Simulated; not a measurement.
# The cost of calculations on CH4ClFSn

CH4ClFSn (SMILES [F][SnH2][CH2]Cl) has 8 atoms, and is taken here as neutral and with spin multiplicity 1. A run at the CCSD(T)/def2-TZVPP level (210 basis functions) took 25 s, on 4 threads of an Intel Xeon 6975P-C (Granite Rapids). Every run below took under a minute.

Neighbour distances include: Sn–F 1.93 Å, Sn–C 2.14 Å, C–Cl 1.78 Å, Sn–H 1.70 Å. Single points, run with an electronic-structure code. Settings: core potential. Each run used 4 threads of an Intel Xeon 6975P-C (Granite Rapids).

| Method | Basis | Energy (hartree) | Correlation energy (hartree) | HOMO–LUMO gap (eV) | Dipole (D) | Wall time | Notes |
| --- | --- | --- | --- | --- | --- | --- | --- |
| LDA | def2-TZVPP (210 functions) | −812.09090 | – | 5.10 | – | 0.55 s |  |
| revPBE-D4 | def2-TZVPP (210 functions) | −814.87310 | – | 5.28 | – | 0.80 s |  |
| B97M-V | def2-TZVPP (210 functions) | −814.79169 | – | 5.78 | – | 3.0 s |  |
| r²SCAN-D4 | def2-TZVPP (210 functions) | −814.92742 | – | 5.83 | 1.08 | 1.8 s | also forces |
| CAM-B3LYP-D4 | def2-TZVPP (210 functions) | −814.89982 | – | 9.63 | – | 1.4 s |  |
| HSE06-D4 | def2-TZVPP (210 functions) | −814.63877 | – | 6.63 | – | 1.4 s |  |
| PBE0-D4 | def2-TZVPP (210 functions) | −814.65520 | – | 7.39 | – | 1.2 s |  |
| PBE-QIDH | def2-TZVPP (210 functions) | −814.35480 | – | – | – | 2.3 s | 11 frozen orbitals |
| MP2 | def2-QZVPP (386 functions) | −813.80559 | −1.21425 | – | – | 7.0 s | 11 frozen orbitals |
| RPA@PBE | def2-TZVPP (210 functions) | −813.97175 | −1.46302 | – | – | 2.2 s | 11 frozen orbitals |
| CCSD(T) | def2-TZVPP (210 functions) | −813.57578 | −1.00658 | – | – | 25 s | 11 frozen orbitals |

With matching settings and hardware, PBE-QIDH/def2-TZVPP took about 0.77 times as long as B97M-V/def2-TZVPP, RPA@PBE/def2-TZVPP about 0.73 times and CCSD(T)/def2-TZVPP about 8.3 times. A ratio under one can come from fewer iterations or a quieter host. No ratio to B97M-V/def2-TZVPP is drawn for MP2/def2-QZVPP, since the runs differ in settings.

The CCSD(T)/def2-TZVPP run was launched with `dft run in.yaml --threads 4 --pin off --events-out ev --progress --plain --max-ram 10444MiB`.

Each time is the wall time of a single run on a host shared with other jobs, which makes it rough. The program was a development build of December 2026, and later builds may differ in speed. Unless noted, its times include a search for a lower state from other starts. The results hold for the settings shown, and need not be converged.
